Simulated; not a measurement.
How long does r²SCAN take for RbCd3Al?

The system is a crystal of composition RbCd3Al. A run at the r²SCAN level (5 atoms, 6×6×6 k mesh) finished in 40 s, on 1 thread of an Arm Neoverse V2. Every run below took under a minute.

Starting cell: 5 atoms, space group Cmmm, edges of 4.787, 4.787 and 6.739 Å, angles of 90°, 90° and 105.1°, 29.83 Å³ per atom. Relaxation of cell and atoms, computed with an electronic-structure code. Settings: plane waves to 420 eV with PAW; a 4×4×3 k mesh; no spin polarisation. PBE took 29 s on 1 thread of an Arm Neoverse V2. Result: relaxed volume 33.49 Å³/atom, no gap.

Another cell: 5 atoms, space group Cmmm, edges of 5.482 Å, angles of 90°, 90° and 90.6°, 32.95 Å³ per atom. Single point with forces and stress, computed with an electronic-structure code. Settings: plane waves to 500 eV with PAW; a 6×6×6 k mesh; no spin polarisation. r²SCAN took 40 s on 1 thread of an Arm Neoverse V2. Result: no gap, pressure −1.0 GPa.

The r²SCAN run was launched with:
    dft run input.yaml --threads 1 --pin off --max-ram 2560MiB --backend cpu --events-out ev --progress --plain --runs-dir out

Each time is the wall time of a single run on a shared host, where other jobs can slow it. The program was a development build of December 2026, and later builds may differ in speed. The results hold for the settings shown, and need not be converged.
